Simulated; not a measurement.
# Timings for C4H7BrSi: HF and r²SCAN

C4H7BrSi (SMILES C=C([SiH3])C=CBr) has 13 atoms, and is taken here as neutral and with spin multiplicity 1. A run at the r²SCAN-D4/def2-SVP level (141 basis functions) finished in 3.3 s, on 2 threads of an Intel Xeon Platinum 8259CL (Cascade Lake). Every run below took under ten seconds.

Neighbour distances include: C–Br 1.89 Å, Si–C 1.90 Å, C–C 1.33 to 1.46 Å, Si–H 1.46 to 1.47 Å. Single points, computed with an electronic-structure code. Each run used 2 threads of an Intel Xeon Platinum 8259CL (Cascade Lake).
- r²SCAN-D4 (def2-SVP, 141 functions; no search from other starts): 3.3 s; energy −3019.57903 hartree, HOMO–LUMO gap 4.30 eV
- HF (STO-3G, 54 functions): 0.50 s; energy −2983.89217 hartree

No ratio is drawn from the two times, since the runs differ in settings.

The r²SCAN-D4/def2-SVP run was launched with `dft run input.yaml --threads 2 --pin off --max-ram 5220MiB --events-out events.jsonl --progress --plain --runs-dir runs`.

Each time is the wall time of a single run on a shared host, where other jobs can slow it. The program was a development build of December 2026, and later builds may differ in speed. Unless noted, its times include a search for a lower state from other starts. The results hold for the settings shown, and need not be converged.
